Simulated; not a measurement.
# Timings for AlB3Bi4: PBE and r²SCAN

The system is a crystal of composition AlB3Bi4. A run at the r²SCAN level (8 atoms, 4×4×4 k mesh) finished in 8.6 s, on 2 threads of an Arm Neoverse V2. Every run below took under ten seconds.

Cell: 8 atoms, space group P-43m, edges of 5.745 Å, angles of 90°, 23.70 Å³ per atom. Single points with forces, stress and bands on a path, computed with an electronic-structure code. Settings: a 4×4×4 k mesh; no spin polarisation. Each run used 2 threads of an Arm Neoverse V2.
- PBE (plane waves to 420 eV with PAW): 3.9 s; no gap, pressure 1.2 GPa, largest force 0.098 eV/Å
- r²SCAN (plane waves to 500 eV with PAW): 8.6 s; no gap, pressure 0.0 GPa, largest force 0.000 eV/Å

No ratio is drawn from the two times, since the runs differ in settings.

The r²SCAN run was launched with `dft run input.yaml --threads 2 --pin off --max-ram 3686MiB --backend cpu --events-out ev --progress --plain --runs-dir out`.

Each time is the wall time of a single run on a host shared with other jobs, which makes it rough. The program was a development build of December 2026, and later builds may differ in speed. The results hold for the settings shown, and need not be converged.
